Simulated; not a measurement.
# SeF4 at 3 levels of theory: results, times and hardware

SeF4 has 5 atoms, and is taken here with a charge of −1 and with spin multiplicity 2. A run at the PBE0-D4/def2-TZVPD level (217 basis functions) needed 4.7 s, on 4 threads of an Arm Neoverse V2, building on an earlier run. Every run below took under ten seconds.

Neighbour distances: Se–F 1.72 to 1.79 Å. Single points, run with an electronic-structure code. Settings: def2-TZVPD (217 functions); unrestricted; no search from other starts; started from an earlier run. Hardware for each run: 4 threads of an Arm Neoverse V2.

| Method | Energy (hartree) | Wall time |
| --- | --- | --- |
| PBE-D4 | −2800.40465 | 3.0 s |
| r²SCAN-D4 | −2800.94965 | 6.5 s |
| PBE0-D4 | −2800.45519 | 4.7 s |

No ratio to PBE-D4 is drawn for r²SCAN-D4 or PBE0-D4, because of a start from an earlier run. The highest filled level lies above zero in at least one run, where the extra charge is then held only by the finite basis.

The PBE0-D4 run was launched with `dft run in.yaml --threads 4 --pin off --events-out ev --progress --plain --max-ram 3916MiB`.

Times are wall-clock times, each measured once on a shared host, where other jobs can slow it. The times of the program are those of a development build of December 2026. Results belong to these settings; their convergence is not shown here.
